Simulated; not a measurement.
# AuSn2 at 3 levels of theory: results, times and hardware

AuSn2 has 3 atoms, and is taken here with a charge of −1 and with spin multiplicity 3, which need not be its ground state. A run at the PBE0-D4/def2-TZVPD level (155 basis functions) took 30 s, on 4 threads of an Arm Neoverse V2.

Neighbour distances: Au–Sn 2.75 Å, Sn–Sn 2.84 Å. Single points, computed with an electronic-structure code. Settings: def2-TZVPD (155 functions); unrestricted; no search from other starts; core potential. Each run used 4 threads of an Arm Neoverse V2.

| Method | Energy (hartree) | Wall time | Notes |
| --- | --- | --- | --- |
| PBE-D4 | −564.49443 | 7.0 s | started from an earlier run |
| r²SCAN-D4 | −564.66517 | 57 s | started from an earlier run |
| PBE0-D4 | −564.45124 | 30 s |  |

No ratio to PBE-D4 is drawn for r²SCAN-D4 or PBE0-D4, because of different settings or a start from an earlier run. The highest filled level lies above zero in at least one run, where the extra charge is then held only by the finite basis.

The PBE0-D4 run was launched with `dft run in.yaml --threads 4 --pin off --events-out ev --progress --plain --max-ram 3916MiB`.

Times are wall-clock times, each measured once on a shared host, where other jobs can slow it. The program was a development build of December 2026, and later builds may differ in speed. The results hold for the settings shown, and need not be converged.
